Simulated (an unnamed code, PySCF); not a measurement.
# C2F at 3 levels of theory: results, times and hardware

C2F (SMILES [C+]#CF) has 3 atoms, and is taken here with a charge of +1 and with spin multiplicity 1.

Neighbour distances: C–F 1.22 Å, C–C 1.22 Å. Single points, computed with the unnamed code. Hardware for each run: 1 thread of an Intel Xeon at 2.5 GHz (Skylake/Cascade Lake).
- r²SCAN-D4 (def2-SVP, 42 functions; no search from other starts): 2.2 s; energy −175.11622 hartree
- HF (STO-3G, 15 functions): 0.82 s; energy −172.21317 hartree

No cost ratio is given, since the runs differ in settings. A busy host probably lengthened the run of r²SCAN-D4/def2-SVP.

Another geometry was used too. Neighbour distances: C–F 1.20 Å, C–C 1.38 Å. Single point, computed with PySCF 2.14.0 (with in-house routines). Settings: def2-TZVP (93 functions); density fitting; PBE0-D3(BJ). Result: energy −175.25208 hartree, HOMO–LUMO gap 2.21 eV.

The r²SCAN-D4/def2-SVP run was launched with `dft run input.yaml --threads 1 --pin off --max-ram 2610MiB --events-out events.jsonl --progress --plain --runs-dir runs`.

Times are wall-clock times, each measured once on a host shared with other jobs, which makes it rough. The times of the unnamed code are those of a development build of December 2026. Unless noted, its times include a search for a lower state from other starts. Results belong to these settings; their convergence is not shown here.
